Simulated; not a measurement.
# C8H14Ge: results and run times by method

C8H14Ge has 23 atoms, and is taken here with a charge of −1 and with spin multiplicity 2. A run at the HSE06-D4/def2-TZVP level (380 basis functions) needed 57 s, on 4 threads of an Arm Neoverse V2, building on an earlier run. Every run below took under a minute.

Neighbour distances: Ge–C 1.95 to 1.97 Å, C–C 1.34 to 1.53 Å, C–H 1.10 Å. Single points, computed with an electronic-structure code. Settings: def2-TZVP (380 functions); unrestricted; no search from other starts. Hardware for each run: 4 threads of an Arm Neoverse V2.
- PBE-D4 (started from an earlier run): 17 s; energy −2389.56547 hartree
- HSE06-D4 (started from an earlier run): 57 s; energy −2389.63216 hartree
- PBE0-D4: 58 s; energy −2389.65121 hartree

No ratio to PBE-D4 is drawn for HSE06-D4 or PBE0-D4, because of different settings or a start from an earlier run. The highest filled level lies above zero in at least one run, where the extra charge is then held only by the finite basis.

The HSE06-D4 run was launched with `dft run in.yaml --threads 4 --pin off --events-out ev --progress --plain --max-ram 6963MiB`.

Each time is the wall time of a single run on a shared host, where other jobs can slow it. The times of the program are those of a development build of December 2026. The results hold for the settings shown, and need not be converged.
